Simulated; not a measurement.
# What PBE and HSE06 cost for Ga63PO96

The system is a supercell of composition Ga63PO96 with a charge of +1 per cell. A run at the HSE06 level (160 atoms, 1×1×1 k mesh) finished in 2.7 min, on one NVIDIA H100 GPU and 4 threads of an AMD EPYC 7R13 (Zen 3), building on an earlier run. Every run below took under five minutes.

Cell: 160 atoms, edges of 12.456, 12.333 and 11.754 Å, angles of 90°, 103.7° and 90°, 10.96 Å³ per atom. Single points with forces, computed with an electronic-structure code. Settings: spin-polarised; total moment held. Each one ran with one NVIDIA H100 GPU and 4 threads of an AMD EPYC 7R13 (Zen 3).
- PBE (plane waves to 420 eV with PAW (an earlier set); 2×2×2 shifted mesh; started from an earlier run; also populations, field gradients and analysis of states): 97 s; no gap, largest force 0.071 eV/Å, net moment 1.00 μB
- r²SCAN (plane waves to 500 eV with PAW (an earlier set); 1×1×1 mesh): 28 s; gap 0.03 eV, largest force 0.238 eV/Å, net moment 1.00 μB
- HSE06 (plane waves to 420 eV with PAW (an earlier set); 1×1×1 mesh; started from an earlier run; also populations, field gradients and analysis of states): 2.7 min; gap 0.17 eV, largest force 0.382 eV/Å, net moment 1.00 μB

No ratio to PBE is drawn for r²SCAN or HSE06, since the runs differ in settings. At one k point in this cell, the results of HSE06 may be off. A busy host probably lengthened the run of r²SCAN.

Times are wall-clock times, each measured once on a host shared with other jobs, which makes it rough. Other jobs may have used the GPU too. The times of the program are those of a development build of December 2026. With spin, its times can include a search for a lower state. Gaps lie between the cell's highest filled and lowest empty level on the k mesh. Results belong to these settings; their convergence is not shown here.
